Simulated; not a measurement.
# The cost of calculations on InSiNH5

InSiNH5 (SMILES [SiH3][NH2+][In]) has 8 atoms, and is taken here with a charge of +1 and with spin multiplicity 1. A run at the CCSD(T)/def2-TZVP level (148 basis functions) took 18 s, on 1 thread of an Intel Xeon 6975P-C (Granite Rapids).

Neighbour distances: In–N 2.54 Å, Si–N 1.83 Å, Si–H 1.48 Å, N–H 1.03 Å. Single points, computed with an electronic-structure code. Settings: core potential. Each run used 1 thread of an Intel Xeon 6975P-C (Granite Rapids).
- PBE0 (def2-TZVPD, 181 functions; also forces): 5.4 s; energy −537.05351 hartree, HOMO–LUMO gap 6.01 eV
- CCSD(T) (def2-TZVP, 148 functions; 10 frozen orbitals): 18 s; energy −536.02741 hartree, correlation energy −0.63369 hartree

No cost ratio is given, since the runs differ in settings.

Another geometry was used too. Neighbour distances: In–N 2.53 Å, Si–N 1.81 Å, Si–H 1.46 to 1.47 Å, N–H 1.02 Å. Single point, run with an electronic-structure code. Settings: def2-SVP (83 functions); no search from other starts; core potential. r²SCAN-D4 took 1.1 s on 1 thread of an Intel Xeon 6975P-C (Granite Rapids). Result: energy −537.07685 hartree, HOMO–LUMO gap 4.70 eV.

The CCSD(T)/def2-TZVP run was launched with `dft run input.yaml --threads 1 --pin off --max-ram 2610MiB --events-out events.jsonl --progress --plain --runs-dir runs`.

Times are wall-clock times, each measured once on a shared host, where other jobs can slow it. The times of the program are those of a development build of December 2026. Unless noted, its times include a search for a lower state from other starts. Results belong to these settings; their convergence is not shown here.
